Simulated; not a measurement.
# The cost of calculations on C6H4OZr

C6H4OZr (SMILES C#[C][Zr]([OH])([C]#C)[C]#C) has 12 atoms, and is taken here as neutral and with spin multiplicity 1. A run at the CCSD(T)/def2-TZVPP level (329 basis functions) took 22 s, on one NVIDIA H100 GPU and 2 threads of an AMD EPYC 7R13 (Zen 3). Every run below took under a minute.

Neighbour distances include: Zr–O 1.88 Å, Zr–C 2.18 Å, C–C 1.22 Å, O–H 0.95 Å. Single points, computed with an electronic-structure code. Settings: core potential. Each run used one NVIDIA H100 GPU and 2 threads of an AMD EPYC 7R13 (Zen 3).

| Method | Basis | Energy (hartree) | Correlation energy (hartree) | HOMO–LUMO gap (eV) | Dipole (D) | Wall time | Notes |
| --- | --- | --- | --- | --- | --- | --- | --- |
| LDA | def2-TZVPP (329 functions) | −350.54199 | – | 3.81 | – | 8.5 s |  |
| BLYP-D4 | def2-TZVPP (329 functions) | −353.26315 | – | 3.81 | – | 9.5 s |  |
| B97M-V | def2-TZVPP (329 functions) | −353.34616 | – | 4.22 | – | 13 s |  |
| r²SCAN-D4 | def2-TZVPP (329 functions) | −353.19260 | – | 4.23 | 1.19 | 13 s | also forces |
| HSE06-D4 | def2-TZVPP (329 functions) | −352.94278 | – | 5.02 | – | 7.5 s |  |
| PBE0-D4 | def2-TZVPP (329 functions) | −352.96054 | – | 5.78 | – | 11 s |  |
| ωB97X-V | def2-TZVPP (329 functions) | −353.20882 | – | 10.17 | – | 7.0 s |  |
| B2PLYP | def2-TZVPP (329 functions) | −353.02429 | – | – | – | 9.0 s | 7 frozen orbitals |
| MP2 | def2-QZVPP (600 functions) | −352.59572 | −1.59913 | – | – | 12 s | 7 frozen orbitals |
| RPA@PBE | def2-TZVPP (329 functions) | −353.16930 | −2.28479 | – | – | 18 s | 7 frozen orbitals |
| CCSD(T) | def2-TZVPP (329 functions) | −352.54910 | −1.56848 | – | – | 22 s | 7 frozen orbitals |

No ratio to LDA/def2-TZVPP is drawn for the higher levels, because of different settings or a GPU on a shared host. A busy host probably lengthened these runs.

The CCSD(T)/def2-TZVPP run was launched with `dft run in.yaml --threads 2 --pin off --events-out ev --progress --plain --max-ram 32768MiB --backend cuda --devices 0, --max-vram 18GiB`.

Times are wall-clock times, each measured once on a shared host, where other jobs can slow it. Other jobs may have used the GPU too. The program was a development build of December 2026, and later builds may differ in speed. Unless noted, its times include a search for a lower state from other starts. The results hold for the settings shown, and need not be converged.
